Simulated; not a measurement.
# AlSi11N15 at 4 levels of theory: results, times and hardware

The system is a supercell of composition AlSi11N15 with a charge of +2 per cell. A run at the HSE06 level (27 atoms, 1×1×1 shifted k mesh) needed 8.7 s, on 8 threads of an Intel Xeon Platinum 8259CL (Cascade Lake), building on an earlier run. Every run below took under ten seconds.

Cell: 27 atoms, edges of 7.663, 7.663 and 5.852 Å, angles of 90°, 90° and 120°, 11.02 Å³ per atom. Single points with forces, run with an electronic-structure code. Settings: a 1×1×1 shifted k mesh; no spin polarisation. Hardware for each run: 8 threads of an Intel Xeon Platinum 8259CL (Cascade Lake).

| Method | Basis | Gap (eV) | Largest force (eV/Å) | Wall time | Notes |
| --- | --- | --- | --- | --- | --- |
| LDA | PAW (an earlier set), 420 eV | 3.81 | 0.202 | 1.8 s |  |
| PBE | PAW (an earlier set), 550 eV | 3.98 | 0.023 | 2.3 s |  |
| r²SCAN | PAW (an earlier set), 500 eV | 4.38 | 0.188 | 3.2 s |  |
| HSE06 | PAW (an earlier set), 420 eV | 5.34 | 0.235 | 8.7 s | started from an earlier run; also populations and analysis of states |

No ratio to PBE is drawn for r²SCAN or HSE06, since the runs differ in settings. The gap is 1.53 eV wider with HSE06 than with LDA.

The HSE06 run was launched with `dft run input.yaml --threads 8 --pin off --max-ram 18841MiB --backend cpu --events-out ev --progress --plain --runs-dir out`.

Times are wall-clock times, each measured once on a shared host, where other jobs can slow it. The program was a development build of December 2026, and later builds may differ in speed. Gaps lie between the cell's highest filled and lowest empty level on the k mesh. The 1×1×1 mesh is coarse, and a denser one would cost more. Results belong to these settings; their convergence is not shown here.
